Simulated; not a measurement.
# Timings for ZnSi71N96: PBEsol and HSE06

The system is a supercell of composition ZnSi71N96. A run at the HSE06 level (168 atoms, 1×1×1 shifted k mesh) finished in 4.0 min, on one NVIDIA GB300 GPU and 8 threads of an Arm Neoverse V2.

Cell: 168 atoms, edges of 15.249, 15.249 and 8.731 Å, angles of 90°, 90° and 120°, 10.47 Å³ per atom. Single point with forces, populations and analysis of states, run with an electronic-structure code. Settings: plane waves to 420 eV with PAW; a 1×1×1 shifted k mesh; spin-polarised; symmetry off. HSE06 took 4.0 min on one NVIDIA GB300 GPU and 8 threads of an Arm Neoverse V2. Result: gap 0.60 eV, largest force 1.206 eV/Å, net moment 2.00 μB.

The forces show that the atoms are well away from equilibrium.

Starting cell: 168 atoms, edges of 15.249, 15.249 and 8.731 Å, angles of 90°, 90° and 120°, 10.47 Å³ per atom. Its atoms' positions may differ from those above. Relaxation of the atoms, computed with an electronic-structure code. Further output: populations. Settings: plane waves to 420 eV with PAW; a 1×1×1 shifted k mesh; spin-polarised; symmetry off. PBEsol took 30 s on one NVIDIA GB300 GPU and 8 threads of an Arm Neoverse V2. Result: gap 0.13 eV, net moment 2.00 μB.

The HSE06 run was launched with `dft run in.yaml --threads 8 --pin off --max-ram 118750MiB --runs-dir r --events-out ev --progress --plain --backend cuda --devices 0,`.

Each time is the wall time of a single run on a host shared with other jobs, which makes it rough. Other jobs may have used the GPU too. The program was a development build of December 2026, and later builds may differ in speed. With spin, its times can include a search for a lower state. Gaps lie between the cell's highest filled and lowest empty level on the k mesh. The 1×1×1 mesh is coarse, and a denser one would cost more. Results belong to these settings; their convergence is not shown here.
